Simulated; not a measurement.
# What PBE and HSE06 cost for ZnSnN2

The system is a crystal of composition ZnSnN2. A run at the HSE06 level (16 atoms, 4×2×4 k mesh) finished in 2.0 min, on one NVIDIA H100 GPU and 2 threads of an AMD EPYC 7R13 (Zen 3). Every run below took under five minutes.

Cell: 16 atoms, space group Pna2_1, edges of 5.847, 6.733 and 5.473 Å, angles of 90°, 13.47 Å³ per atom. Single points with forces, stress and bands on a path, computed with an electronic-structure code. Settings: no spin polarisation. Each run used one NVIDIA H100 GPU and 2 threads of an AMD EPYC 7R13 (Zen 3).

| Method | Basis | k mesh | Gap (eV) | Pressure (GPa) | Largest force (eV/Å) | Wall time | Notes |
| --- | --- | --- | --- | --- | --- | --- | --- |
| PBE | PAW, 420 eV | 4×4×6 | 0.23 | 4.8 | 0.152 | 7.9 s | also fields on a grid |
| r²SCAN | PAW, 500 eV | 4×4×6 | 0.53 | 0.0 | 0.005 | 8.3 s |  |
| HSE06 | PAW, 420 eV | 4×2×4 | 1.36 | −0.6 | 0.318 | 2.0 min |  |
| PBE0 | PAW, 420 eV | 4×2×4 | 2.01 | −0.8 | 0.324 | 99 s |  |

No ratio to PBE is drawn for r²SCAN, HSE06 or PBE0, since the runs differ in settings.

Starting cell: 16 atoms, space group Pna2_1, edges of 5.854, 6.737 and 5.481 Å, angles of 90°, 13.51 Å³ per atom. Relaxations of cell and atoms, run with an electronic-structure code. Settings: a 6×6×8 k mesh; no spin polarisation.

| Method | Basis | Relaxed volume (Å³/atom) | Gap (eV) | Wall time | Hardware | Notes |
| --- | --- | --- | --- | --- | --- | --- |
| PBE | PAW (an earlier set), 420 eV | 13.91 | 0.11 | 2.0 min | 8 threads, Intel Xeon Platinum 8488C (Sapphire Rapids) |  |
| r²SCAN | PAW (an earlier set), 500 eV | 13.47 | 0.53 | 2.9 min | 8 threads, Intel Xeon Platinum 8259CL (Cascade Lake) | also fields on a grid |

No cost ratio is given, since the runs differ in hardware and settings.

The r²SCAN (relaxation) run was launched with `dft run input.yaml --threads 8 --pin off --max-ram 22528MiB --backend cpu --events-out ev --progress --plain --runs-dir out`.

Times are wall-clock times, each measured once on a host shared with other jobs, which makes it rough. Other jobs may have used the GPU too. The program was a development build of December 2026, and later builds may differ in speed. Gaps are read on the k mesh, which can miss the band edges. Results belong to these settings; their convergence is not shown here.
